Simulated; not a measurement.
The cost of calculations on GeSi2H2F

GeSi2H2F has 6 atoms, and is taken here with a charge of −1 and with spin multiplicity 1. A run at the r²SCAN-D4/def2-SVPD level (125 basis functions) needed 2.2 s, on 2 threads of an Intel Xeon Platinum 8259CL (Cascade Lake).

Neighbour distances: Ge–Si 2.34 Å, Si–Si 2.19 Å, Si–F 1.79 Å. No bond of normal length joins GeSi2F, H and H, which come within 2.07 Å. Single points, run with an electronic-structure code. Hardware for each run: 2 threads of an Intel Xeon Platinum 8259CL (Cascade Lake).

Method     Basis                      Energy (hartree)  HOMO–LUMO gap (eV)  Wall time  Notes
r²SCAN-D4  def2-SVPD (125 functions)  −2756.37584       0.46                2.2 s      no search from other starts
HF         STO-3G (43 functions)      −2721.70565       –                   0.48 s

No cost ratio is given, since the runs differ in settings.

The r²SCAN-D4/def2-SVPD run was launched with:
    dft run input.yaml --threads 2 --pin off --max-ram 4350MiB --events-out events.jsonl --progress --plain --runs-dir runs

Times are wall-clock times, each measured once on a shared host, where other jobs can slow it. The times of the program are those of a development build of December 2026. Unless noted, its times include a search for a lower state from other starts. The results hold for the settings shown, and need not be converged.
